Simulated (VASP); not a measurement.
# The cost of calculations on Ba2NH3O6

The system is a crystal of composition Ba2NH3O6. A run at the r²SCAN level (12 atoms, 4×4×6 k mesh) finished in 23 min in VASP, with 1 MPI rank on an Intel Xeon.

Cell: 12 atoms, space group P-62m, edges of 6.907, 6.907 and 3.803 Å, angles of 90°, 90° and 120°, 13.09 Å³ per atom. Single points with forces and stress, computed with VASP 6.6.1. Settings: a 4×4×6 k mesh; no spin polarisation.
- PBE (plane waves to 520 eV with PAW (Ba_sv, H, N, O)): 88 s with 1 MPI rank on an Intel Xeon Platinum 8488C (Sapphire Rapids); gap 2.66 eV, pressure 3.4 GPa, largest force 0.360 eV/Å
- PBEsol (plane waves to 520 eV with PAW (Ba_sv, H, N, O); also field gradients): 2.8 min with 1 MPI rank on an Intel Xeon; gap 2.65 eV, pressure 0.4 GPa, largest force 0.315 eV/Å
- r²SCAN (plane waves to 1100 eV with PAW (Ba_sv, H_h, N_h, O_h); also field gradients): 23 min with 1 MPI rank on an Intel Xeon; gap 3.06 eV, pressure 0.2 GPa, largest force 0.645 eV/Å

No ratio to PBE is drawn for r²SCAN, since the runs differ in hardware and settings. The time of r²SCAN includes a first step with PBE, which took 6.1 min.

Each step of the r²SCAN run was launched with `mpirun -np 1 vasp_std > vasp.out`.

Times are wall-clock times, each measured once on a shared host, where other jobs can slow it. Gaps are read on the k mesh, which can miss the band edges. Results belong to these settings; their convergence is not shown here.
